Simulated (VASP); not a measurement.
# EuFe2AsP: results and run times by method

The system is a crystal of composition EuFe2AsP. A relaxation of cell and atoms at the r²SCAN level (5 atoms, 6×6×6 k mesh) finished in 5.2 h in VASP, with 1 MPI rank on an Intel Xeon.

Starting cell: 5 atoms, space group I4mm, edges of 3.878, 3.878 and 6.036 Å, angles of 108.7°, 108.7° and 90°, 16.17 Å³ per atom. Relaxations of cell and atoms, computed with VASP 6.6.1. Further output: populations. Settings: a 6×6×6 k mesh; spin-polarised. Each run used 1 MPI rank on an Intel Xeon.
- PBE (plane waves to 600 eV with PAW (As, Eu, Fe, P)): 26 min; relaxed volume 16.11 Å³/atom, no gap, net moment 6.84 μB
- PBEsol+U (plane waves to 600 eV with PAW (As, Eu, Fe, P); U = 6 eV on Eu): 23 min; relaxed volume 15.86 Å³/atom, no gap, net moment 6.95 μB
- r²SCAN (plane waves to 800 eV with PAW (As, Eu, Fe, P)): 5.2 h; relaxed volume 16.07 Å³/atom, no gap, net moment 6.85 μB

No ratio to PBE is drawn for r²SCAN, since the runs differ in settings. The time of r²SCAN includes a first relaxation with PBE, which took 1.8 h.

Each step of the r²SCAN run was launched with `mpirun -np 1 vasp_std > vasp.out`.

Each time is the wall time of a single run on a host shared with other jobs, which makes it rough. Results belong to these settings; their convergence is not shown here.
